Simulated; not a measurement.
# How long does HSE06 take for AlHO2?

The system is a crystal of composition AlHO2. A run at the HSE06 level (8 atoms, 6×4×4 k mesh) finished in 73 s, on one NVIDIA H100 GPU and 2 threads of an AMD EPYC 7R13 (Zen 3). Every run below took under five minutes.

Cell: 8 atoms, space group Pmn2_1, edges of 2.832, 4.226 and 4.714 Å, angles of 90°, 7.05 Å³ per atom. Single points with forces, stress and bands on a path, run with an electronic-structure code. Settings: no spin polarisation.
- PBE (plane waves to 420 eV with PAW; 10×6×6 mesh): 9.8 s on 2 threads of an AMD EPYC 7R13 (Zen 3); gap 6.01 eV, pressure 7.3 GPa, largest force 0.345 eV/Å
- r²SCAN (plane waves to 500 eV with PAW; 10×6×6 mesh): 14 s on 2 threads of an AMD EPYC 7R13 (Zen 3); gap 6.86 eV, pressure 0.0 GPa, largest force 0.002 eV/Å
- HSE06 (plane waves to 420 eV with PAW; 6×4×4 mesh): 73 s on one NVIDIA H100 GPU and 2 threads of an AMD EPYC 7R13 (Zen 3); gap 7.86 eV, pressure −0.8 GPa, largest force 0.179 eV/Å
- PBE0 (plane waves to 420 eV with PAW; 6×4×4 mesh): 92 s on one NVIDIA H100 GPU and 2 threads of an AMD EPYC 7R13 (Zen 3); gap 8.61 eV, pressure −0.9 GPa, largest force 0.181 eV/Å

No ratio to PBE is drawn for r²SCAN, HSE06 or PBE0, since the runs differ in hardware or settings. A busy host probably lengthened the runs of HSE06 and PBE0.

Starting cell: 8 atoms, space group Pmn2_1, edges of 2.863, 4.267 and 4.771 Å, angles of 90°, 7.28 Å³ per atom. Relaxation of cell and atoms, computed with an electronic-structure code. Settings: plane waves to 500 eV with PAW; an 8×6×6 k mesh; no spin polarisation. r²SCAN took 61 s on 2 threads of an AMD EPYC 7R13 (Zen 3). Result: relaxed volume 7.05 Å³/atom, gap 6.86 eV.

The r²SCAN (relaxation) run was launched with `dft run input.yaml --threads 2 --pin off --max-ram 29491MiB --backend cpu --events-out ev --progress --plain --runs-dir out`.

Times are wall-clock times, each measured once on a shared host, where other jobs can slow it. Other jobs may have used the GPU too. The times of the program are those of a development build of December 2026. Gaps are read on the k mesh, which can miss the band edges. Results belong to these settings; their convergence is not shown here.
